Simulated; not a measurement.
# Sn2H6 at 3 levels of theory: results, times and hardware

Sn2H6 has 8 atoms, and is taken here as neutral and with spin multiplicity 3, which need not be its ground state. A run at the PBE0-D4/def2-TZVP level (136 basis functions) took 8.5 s, on 2 threads of an Arm Neoverse N1. Every run below took under a minute.

Neighbour distances: Sn–Sn 2.76 Å, Sn–H 1.71 Å. Single points, computed with an electronic-structure code. Settings: def2-TZVP (136 functions); unrestricted; no search from other starts; core potential. Hardware for each run: 2 threads of an Arm Neoverse N1.
- PBE-D4 (started from an earlier run): 5.5 s; energy −431.96770 hartree
- r²SCAN-D4 (started from an earlier run): 12 s; energy −432.13819 hartree
- PBE0-D4: 8.5 s; energy −431.98679 hartree

No ratio to PBE-D4 is drawn for r²SCAN-D4 or PBE0-D4, because of different settings or a start from an earlier run.

The PBE0-D4 run was launched with `dft run in.yaml --threads 2 --pin off --events-out ev --progress --plain --max-ram 4352MiB`.

Times are wall-clock times, each measured once on a host shared with other jobs, which makes it rough. The times of the program are those of a development build of December 2026. The results hold for the settings shown, and need not be converged.
